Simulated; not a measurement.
# Timings for C2H8Cl2O4W: r²SCANh and r²SCAN50

C2H8Cl2O4W has 17 atoms, and is taken here with a charge of −1 and with spin multiplicity 2. A run at the r²SCAN50-D3(BJ)/def2-SVPD level (285 basis functions) took 12 s, on one NVIDIA H100 GPU and 4 threads of an AMD EPYC 7R13 (Zen 3). Every run below took under a minute.

Neighbour distances include: W–Cl 2.38 Å, W–O 1.84 to 1.90 Å, C–O 1.40 Å, O–H 0.96 Å. Single point with forces, computed with an electronic-structure code. Settings: def2-SVPD (285 functions); unrestricted; core potential. r²SCAN50-D3(BJ) took 12 s on one NVIDIA H100 GPU and 4 threads of an AMD EPYC 7R13 (Zen 3). Result: energy −1368.70311 hartree.

Another geometry was used too. Neighbour distances include: W–Cl 2.19 Å, W–O 1.69 to 1.75 Å, W–C 2.78 Å, C–O 1.29 Å. The geometry need not be a minimum. Single point with forces, run with an electronic-structure code. Settings: def2-SVP (192 functions); unrestricted; core potential. r²SCANh-D3(BJ) took 34 s on 4 threads of an AMD EPYC 7R13 (Zen 3). Result: energy −1368.57979 hartree.

The r²SCAN50-D3(BJ)/def2-SVPD run was launched with `dft run in.yaml --threads 4 --pin off --events-out ev --progress --plain --max-ram 46080MiB --backend cuda --devices 0, --max-vram 37GiB`.

Each time is the wall time of a single run on a shared host, where other jobs can slow it. Other jobs may have used the GPU too. The times of the program are those of a development build of December 2026. Unless noted, its times include a search for a lower state from other starts. Results belong to these settings; their convergence is not shown here.
